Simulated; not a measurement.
# What PBE and CCSD(T) cost for CH4OSi2

CH4OSi2 has 8 atoms, and is taken here as neutral and with spin multiplicity 1. A run at the CCSD(T)/def2-TZVPP level (202 basis functions) finished in 19 s, on 2 threads of an Intel Xeon 6975P-C (Granite Rapids). Every run below took under a minute.

Neighbour distances include: Si–Si 2.55 Å, Si–C 1.75 to 1.80 Å, Si–H 1.67 to 1.72 Å, O–H 0.96 Å. No bond of normal length joins H2O and CH2Si2, which come within 2.42 Å. Single points, computed with an electronic-structure code. Settings: def2-TZVPP (202 functions). Each run used 2 threads of an Intel Xeon 6975P-C (Granite Rapids).
- PBE-D4: 1.4 s; energy −694.29673 hartree
- r²SCAN-D4: 2.1 s; energy −694.59693 hartree
- B3LYP-D4: 1.8 s; energy −694.76724 hartree
- PBE0-D4: 1.9 s; energy −694.34558 hartree, HOMO–LUMO gap 5.02 eV
- ωB97M-V: 4.6 s; energy −694.63491 hartree
- CCSD(T) (12 frozen orbitals): 19 s; energy −693.60315 hartree, correlation energy −0.70596 hartree

At the same numerical settings on the same kind of machine, r²SCAN-D4 took about 1.6 times as long as PBE-D4, ωB97M-V about 3.4 times and CCSD(T) about 14 times.

The CCSD(T) run was launched with `dft run in.yaml --threads 2 --pin off --events-out ev --progress --plain --max-ram 4352MiB`.

Times are wall-clock times, each measured once on a shared host, where other jobs can slow it. The times of the program are those of a development build of December 2026. Unless noted, its times include a search for a lower state from other starts. The results hold for the settings shown, and need not be converged.
